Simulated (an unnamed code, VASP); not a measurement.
# NaMnO2: results and run times by method

The system is a crystal of composition NaMnO2. A run at the r²SCAN level (8 atoms, 4×6×3 shifted k mesh) finished in 6.6 min in VASP, with 1 MPI rank on an Intel Xeon Platinum 8488C (Sapphire Rapids).

Starting cell: 8 atoms, space group Pmmn, edges of 2.859, 4.785 and 6.338 Å, angles of 90°, 10.84 Å³ per atom. Relaxation of cell and atoms, computed with the unnamed code. Further output: populations. Settings: plane waves to 420 eV with PAW; a 6×4×4 k mesh; spin-polarised; PBE. Result: relaxed volume 11.30 Å³/atom, gap 1.12 eV.

Another cell: 8 atoms, space group Pmmn, edges of 4.719, 2.821 and 6.242 Å, angles of 90°, 10.39 Å³ per atom. Single point with forces, stress and populations, computed with VASP 6.6.1. Settings: plane waves to 660 eV with PAW (Mn_pv, Na_pv, O); a 4×6×3 shifted k mesh; spin-polarised. r²SCAN took 6.6 min with 1 MPI rank on an Intel Xeon Platinum 8488C (Sapphire Rapids). Result: gap 0.56 eV, pressure −4.2 GPa, largest force 4.949 eV/Å, net moment 8.00 μB.

The forces show that the atoms are well away from equilibrium. The time of r²SCAN includes a first step with PBE, which took 1.8 min.

Each step of the r²SCAN run was launched with `mpirun -np 1 vasp_std > vasp.out`.

Each time is the wall time of a single run on a host shared with other jobs, which makes it rough. The unnamed code was a development build of December 2026. Gaps are read on the k mesh, which can miss the band edges. The results hold for the settings shown, and need not be converged.
